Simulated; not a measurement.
# CH5BrO2Si at 11 levels of theory: results, times and hardware

CH5BrO2Si (SMILES C[Si](O)(O)Br) has 10 atoms, and is taken here as neutral and with spin multiplicity 1. A run at the CCSD(T)/def2-TZVPP level (253 basis functions) took 9.0 s, on one NVIDIA H100 GPU and 2 threads of an AMD EPYC 7R13 (Zen 3). Every run below took under a minute.

Neighbour distances include: Si–Br 2.24 Å, Si–O 1.63 to 1.64 Å, Si–C 1.84 Å, O–H 0.96 Å. Single points, computed with an electronic-structure code.

| Method | Basis | Energy (hartree) | Correlation energy (hartree) | HOMO–LUMO gap (eV) | Dipole (D) | Wall time | Hardware | Notes |
| --- | --- | --- | --- | --- | --- | --- | --- | --- |
| LDA | def2-TZVPP (253 functions) | −3049.31345 | – | 6.76 | – | 2.5 s | 2 threads, AMD EPYC 7R13 (Zen 3) |  |
| BLYP-D4 | def2-TZVPP (253 functions) | −3055.47461 | – | 6.58 | – | 4.0 s | 2 threads, AMD EPYC 7R13 (Zen 3) |  |
| B97M-V | def2-TZVPP (253 functions) | −3054.90710 | – | 7.47 | – | 13 s | 2 threads, AMD EPYC 7R13 (Zen 3) |  |
| r²SCAN-D4 | def2-TZVPP (253 functions) | −3055.35431 | – | 7.79 | 0.96 | 9.1 s | 2 threads, AMD EPYC 7R13 (Zen 3) | also forces |
| HSE06-D4 | def2-TZVPP (253 functions) | −3054.85406 | – | 8.23 | – | 5.5 s | 2 threads, AMD EPYC 7R13 (Zen 3) |  |
| PBE0-D4 | def2-TZVPP (253 functions) | −3054.86572 | – | 9.00 | – | 5.5 s | 2 threads, AMD EPYC 7R13 (Zen 3) |  |
| r²SCAN0-D4 | def2-TZVPP (253 functions) | −3055.32532 | – | 9.66 | – | 8.5 s | 2 threads, AMD EPYC 7R13 (Zen 3) |  |
| B2PLYP | def2-TZVPP (253 functions) | −3054.85239 | – | – | – | 9.5 s | 2 threads, AMD EPYC 7R13 (Zen 3) | 17 frozen orbitals |
| MP2 | def2-QZVPP (480 functions) | −3053.63517 | −1.42953 | – | – | 6.5 s | 1 × NVIDIA H100 + 2 threads, AMD EPYC 7R13 (Zen 3) | 17 frozen orbitals |
| RPA@PBE | def2-TZVPP (253 functions) | −3053.70403 | −1.62889 | – | – | 9.5 s | 2 threads, AMD EPYC 7R13 (Zen 3) | 17 frozen orbitals |
| CCSD(T) | def2-TZVPP (253 functions) | −3053.25219 | −1.11452 | – | – | 9.0 s | 1 × NVIDIA H100 + 2 threads, AMD EPYC 7R13 (Zen 3) | 17 frozen orbitals |

On like hardware and at like settings, PBE0-D4/def2-TZVPP took about 0.42 times as long as B97M-V/def2-TZVPP, and B2PLYP/def2-TZVPP about 0.73 times. A ratio under one can come from fewer iterations or a quieter host. No ratio to B97M-V/def2-TZVPP is drawn for MP2/def2-QZVPP, RPA@PBE/def2-TZVPP or CCSD(T)/def2-TZVPP, because of different hardware or settings or possibly different loads on the hosts.

The CCSD(T)/def2-TZVPP run was launched with `dft run in.yaml --threads 2 --pin off --events-out ev --progress --plain --max-ram 22528MiB --backend cuda --devices 0, --max-vram 18GiB`.

Times are wall-clock times, each measured once on a host shared with other jobs, which makes it rough. Other jobs may have used the GPU too. The program was a development build of December 2026, and later builds may differ in speed. Unless noted, its times include a search for a lower state from other starts. The results hold for the settings shown, and need not be converged.
